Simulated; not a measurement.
# Al17N15 at 3 levels of theory: results, times and hardware

The system is a supercell of composition Al17N15 with a charge of −2 per cell. A run at the HSE06 level (32 atoms, 1×1×1 shifted k mesh) took 27 s, on one NVIDIA H100 GPU and 2 threads of an AMD EPYC 7R13 (Zen 3), building on an earlier run. Every run below took under a minute.

Cell: 32 atoms, edges of 6.260, 6.260 and 10.036 Å, angles of 90°, 90° and 120°, 10.65 Å³ per atom. Single points with forces, run with an electronic-structure code. Settings: a 1×1×1 shifted k mesh; no spin polarisation. Each one ran with one NVIDIA H100 GPU and 2 threads of an AMD EPYC 7R13 (Zen 3).
- PBE (plane waves to 550 eV with PAW): 22 s; gap 1.75 eV, largest force 0.012 eV/Å
- r²SCAN (plane waves to 500 eV with PAW): 20 s; gap 2.12 eV, largest force 0.332 eV/Å
- HSE06 (plane waves to 420 eV with PAW; started from an earlier run; also populations and analysis of states): 27 s; gap 2.74 eV, largest force 0.238 eV/Å

No ratio to PBE is drawn for r²SCAN or HSE06, since the runs differ in settings. At one k point in this cell, the results of HSE06 may be off.

Times are wall-clock times, each measured once on a host shared with other jobs, which makes it rough. Other jobs may have used the GPU too. The program was a development build of December 2026, and later builds may differ in speed. Gaps lie between the cell's highest filled and lowest empty level on the k mesh. The 1×1×1 mesh is coarse, and a denser one would cost more. The results hold for the settings shown, and need not be converged.
